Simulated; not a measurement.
# Sc3Te: results and run times by method

The system is a crystal of composition Sc3Te. A relaxation of cell and atoms at the r²SCAN level (4 atoms, 4×4×4 k mesh) finished in 39 s, on 1 thread of an Arm Neoverse V2.

Starting cell: 4 atoms, space group Pm-3m, edges of 4.651 Å, angles of 90°, 25.16 Å³ per atom. Relaxations of cell and atoms, computed with an electronic-structure code. Settings: a 4×4×4 k mesh; no spin polarisation.

| Method | Basis | Relaxed volume (Å³/atom) | Gap (eV) | Wall time | Hardware |
| --- | --- | --- | --- | --- | --- |
| PBE | PAW, 420 eV | 40.03 | none | 22 s | 1 thread, Arm Neoverse V1 |
| r²SCAN | PAW, 500 eV | 39.80 | none | 39 s | 1 thread, Arm Neoverse V2 |

No ratio is drawn from the two times, since the runs differ in hardware and settings.

The r²SCAN run was launched with `dft run input.yaml --threads 1 --pin off --max-ram 3072MiB --backend cpu --events-out ev --progress --plain --runs-dir out`.

Each time is the wall time of a single run on a shared host, where other jobs can slow it. The times of the program are those of a development build of December 2026. The results hold for the settings shown, and need not be converged.
